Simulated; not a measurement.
# Ga31N32: results and run times by method

The system is a supercell of composition Ga31N32 with a charge of −3 per cell. A run at the HSE06 level (63 atoms, 1×1×1 shifted k mesh) took 14 s, on one NVIDIA GB200 GPU and 8 threads of an Arm Neoverse V2. Every run below took under a minute.

Cell: 63 atoms, edges of 8.996 Å, angles of 90°, 11.56 Å³ per atom. Single point with forces, populations and analysis of states, run with an electronic-structure code. Settings: plane waves to 420 eV with PAW; a 1×1×1 shifted k mesh; no spin polarisation; symmetry off. HSE06 took 14 s on one NVIDIA GB200 GPU and 8 threads of an Arm Neoverse V2. Result: gap 3.37 eV, largest force 0.200 eV/Å.

Starting cell: 63 atoms, edges of 8.996 Å, angles of 90°, 11.56 Å³ per atom. Its atoms' positions may differ from those above. Relaxation of the atoms, run with an electronic-structure code. Further output: populations. Settings: plane waves to 420 eV with PAW; a 1×1×1 shifted k mesh; no spin polarisation; symmetry off. PBEsol took 5.8 s on one NVIDIA GB300 GPU and 8 threads of an Arm Neoverse V2. Result: gap 2.10 eV.

The HSE06 run was launched with `dft run in.yaml --threads 8 --pin off --max-ram 118750MiB --runs-dir r --events-out ev --progress --plain --backend cuda --devices 0, --max-vram 170GiB`.

Times are wall-clock times, each measured once on a host shared with other jobs, which makes it rough. Other jobs may have used the GPU too. The program was a development build of December 2026, and later builds may differ in speed. Gaps lie between the cell's highest filled and lowest empty level on the k mesh. The 1×1×1 mesh is coarse, and a denser one would cost more. Results belong to these settings; their convergence is not shown here.
